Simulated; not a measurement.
# How long does PBE0 take for C30H34S4Si2?

C30H34S4Si2 has 70 atoms, and is taken here with a charge of +1 and with spin multiplicity 2. A run at the PBE0-D4/def2-SVP level (698 basis functions) took 20 s, on one NVIDIA H100 GPU and 2 threads of an AMD EPYC 7R13 (Zen 3). Every run below took under a minute.

Neighbour distances: C–S 1.74 to 1.75 Å, Si–C 1.84 to 1.88 Å, C–C 1.23 to 1.50 Å, C–H 1.09 to 1.10 Å. Single points, run with an electronic-structure code. Settings: def2-SVP (698 functions); unrestricted; no search from other starts; density fitting. Each run used one NVIDIA H100 GPU and 2 threads of an AMD EPYC 7R13 (Zen 3).
- PBE-D4 (started from an earlier run): 8.5 s; energy −3331.28803 hartree
- PBE0-D4: 20 s; energy −3331.58691 hartree

No cost ratio is given, since the runs differ in settings.

The PBE0-D4 run was launched with `dft run in.yaml --threads 2 --pin off --events-out ev --progress --plain --max-ram 32768MiB --backend cuda --devices 0, --max-vram 18GiB`.

Each time is the wall time of a single run on a host shared with other jobs, which makes it rough. Other jobs may have used the GPU too. The program was a development build of December 2026, and later builds may differ in speed. Results belong to these settings; their convergence is not shown here.
